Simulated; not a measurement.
# The cost of calculations on C3H7CdCl

C3H7CdCl has 12 atoms, and is taken here with a charge of +1 and with spin multiplicity 2. A run at the PBE0/def2-TZVPD level (260 basis functions) needed 43 s, on 2 threads of an Arm Neoverse V1. Every run below took under a minute.

Neighbour distances: Cd–Cl 2.31 Å, Cd–C 2.13 Å, C–C 1.52 Å, C–H 1.10 to 1.11 Å. Single point, computed with an electronic-structure code. Settings: def2-TZVPD (260 functions); unrestricted; core potential. PBE0 took 43 s on 2 threads of an Arm Neoverse V1. Result: energy −745.95472 hartree.

Another geometry was used too. Neighbour distances: Cd–Cl 2.30 Å, Cd–C 2.13 Å, C–C 1.52 Å, C–H 1.09 to 1.10 Å. Single point, computed with an electronic-structure code. Settings: def2-SVP (126 functions); restricted open-shell; core potential. SVWN5 took 9.0 s on 4 threads of an Intel Xeon 6975P-C (Granite Rapids). Result: energy −743.03242 hartree.

The PBE0/def2-TZVPD run was launched with `dft run input.yaml --threads 2 --pin off --max-ram 6090MiB --events-out events.jsonl --progress --plain --runs-dir runs`.

Each time is the wall time of a single run on a shared host, where other jobs can slow it. The times of the program are those of a development build of December 2026. Unless noted, its times include a search for a lower state from other starts. Results belong to these settings; their convergence is not shown here.
